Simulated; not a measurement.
How long does CCSD(T) take for WSi2?

WSi2 has 3 atoms, and is taken here as neutral and with spin multiplicity 3, which need not be its ground state. A run at the CCSD(T)/def2-TZVPP level (140 basis functions) finished in 14 s, on 4 threads of an Arm Neoverse V1, building on an earlier run. Every run below took under a minute.

Neighbour distances: W–Si 2.29 Å, Si–Si 2.37 Å. Single points, computed with an electronic-structure code. Settings: unrestricted; core potential; started from an earlier run. Each run used 4 threads of an Arm Neoverse V1.

Method        Basis                       Energy (hartree)  Correlation energy (hartree)  Wall time  Notes
BLYP-D4       def2-TZVP (114 functions)   −645.98179        –                             2.0 s      no search from other starts
PBE-D4        def2-TZVP (114 functions)   −645.73815        –                             1.8 s      no search from other starts
r²SCAN-D4     def2-TZVP (114 functions)   −645.95438        –                             4.9 s      no search from other starts
CAM-B3LYP-D4  def2-TZVP (114 functions)   −645.90002        –                             4.3 s      no search from other starts
LC-ωPBE       def2-TZVP (114 functions)   −645.73375        –                             6.5 s      no search from other starts
PBE0-D4       def2-TZVP (114 functions)   −645.72039        –                             4.5 s
PBE-QIDH      def2-TZVP (114 functions)   −645.40255        –                             5.5 s      10 frozen orbitals; no search from other starts
MP2           def2-TZVP (114 functions)   −644.67517        −0.53554                      1.4 s      10 frozen orbitals; no search from other starts
RPA@PBE       def2-TZVP (114 functions)   −644.93977        −0.86330                      2.9 s      10 frozen orbitals; no search from other starts
CCSD(T)       def2-TZVPP (140 functions)  −644.81220        −0.67171                      14 s       10 frozen orbitals; no search from other starts

No ratio to PBE-D4/def2-TZVP is drawn for the higher levels, because of different settings or a start from an earlier run. ⟨S²⟩ of the unrestricted determinant reaches 3.27, against 2.00 for a pure spin state. The T1 diagnostic reaches 0.080, so coupled cluster is less dependable here than usual.

The CCSD(T)/def2-TZVPP run was launched with:
    dft run in.yaml --threads 4 --pin off --events-out ev --progress --plain --max-ram 3916MiB

Times are wall-clock times, each measured once on a shared host, where other jobs can slow it. The times of the program are those of a development build of December 2026. Unless noted, its times include a search for a lower state from other starts. Results belong to these settings; their convergence is not shown here.
